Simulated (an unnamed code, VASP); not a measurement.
# The cost of calculations on GeSi3

The system is a crystal of composition GeSi3. A run at the HSE06 level (8 atoms, 6×4×4 k mesh) took 64 s in the unnamed code, on 8 threads of an Intel Xeon 6975P-C (Granite Rapids).

Cell: 8 atoms, space group P2/m, edges of 3.864, 6.384 and 6.686 Å, angles of 90°, 20.62 Å³ per atom. Single points with forces and stress, computed with the unnamed code. Settings: no spin polarisation.
- PBEsol (plane waves to 420 eV with PAW (an earlier set); 6×4×4 mesh): 15 s on 4 threads of an Intel Xeon at 2.6 GHz (Ice Lake); gap 0.11 eV, pressure 0.0 GPa, largest force 0.009 eV/Å
- r²SCAN (plane waves to 500 eV with PAW (an earlier set); 10×6×6 mesh): 16 s on 4 threads of an Intel Xeon Platinum 8375C (Ice Lake); gap 0.40 eV, pressure 0.5 GPa, largest force 0.034 eV/Å
- HSE06 (plane waves to 420 eV with PAW (an earlier set); 6×4×4 mesh; also bands on a path): 64 s on 8 threads of an Intel Xeon 6975P-C (Granite Rapids); gap 0.75 eV, pressure 0.5 GPa, largest force 0.013 eV/Å

No ratio to PBEsol is drawn for r²SCAN or HSE06, since the runs differ in hardware and settings. The gap is 0.64 eV wider with HSE06 than with PBEsol.

Starting cell: 8 atoms, space group P2/m, edges of 3.862, 6.385 and 6.690 Å, angles of 90°, 20.62 Å³ per atom. Relaxations of cell and atoms, computed with VASP 6.6.1. Settings: a 10×6×6 k mesh; no spin polarisation.
- LDA (plane waves to 500 eV with PAW (Ge_d, Si)): relaxed volume 20.22 Å³/atom, gap 0.09 eV
- r²SCAN (plane waves to 550 eV with PAW (Ge_d, Si)): relaxed volume 20.70 Å³/atom, gap 0.42 eV

No cost ratio is given, since the runs differ in hardware and settings.

The HSE06 run was launched with `dft run input.yaml --threads 8 --pin off --max-ram 22528MiB --backend cpu --events-out ev --progress --plain --runs-dir out`.

Times are wall-clock times, each measured once on a shared host, where other jobs can slow it. The times of the unnamed code are those of a development build of December 2026. Gaps are read on the k mesh, which can miss the band edges. Results belong to these settings; their convergence is not shown here.
